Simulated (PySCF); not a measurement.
# SiH4S2: results and run times by method

The system is SiH4S2 in a periodic box. A run at the G₀W₀@PBE0 level (7 atoms, 1×1×1 k mesh) needed 21 s in PySCF, on 2 threads of an Intel Xeon at 2.7 GHz, building on an earlier run. Every run below took under a minute.

Cell: 7 atoms, edges of 13.000, 12.000 and 12.000 Å, angles of 90°. Single points, run with PySCF 2.14.0. Settings: Gaussian basis def2-svp (all-electron); a 1×1×1 k mesh; no spin polarisation; integrals read from an earlier run. Each one ran with 2 threads of an Intel Xeon at 2.7 GHz.

| Method | Gap (eV) | Correlation energy (eV/atom) | Wall time | Notes |
| --- | --- | --- | --- | --- |
| RPA@PBE | – | −2.477 | 29 s | 15 frozen bands; time includes a second solve with a finite-size correction |
| G₀W₀@PBE0 | 11.68 | – | 21 s | 15 frozen bands |

No cost ratio is given, because of a start from an earlier run. The 11.68 eV of G₀W₀@PBE0 is a quasiparticle gap; its starting point has 7.83 eV.

The G₀W₀@PBE0 run was launched with `OMP_NUM_THREADS=2 python -u run.py > log`.

Times are wall-clock times, each measured once on a host shared with other jobs, which makes it rough. Gaps lie between the cell's highest filled and lowest empty level on the k mesh. Results belong to these settings; their convergence is not shown here.
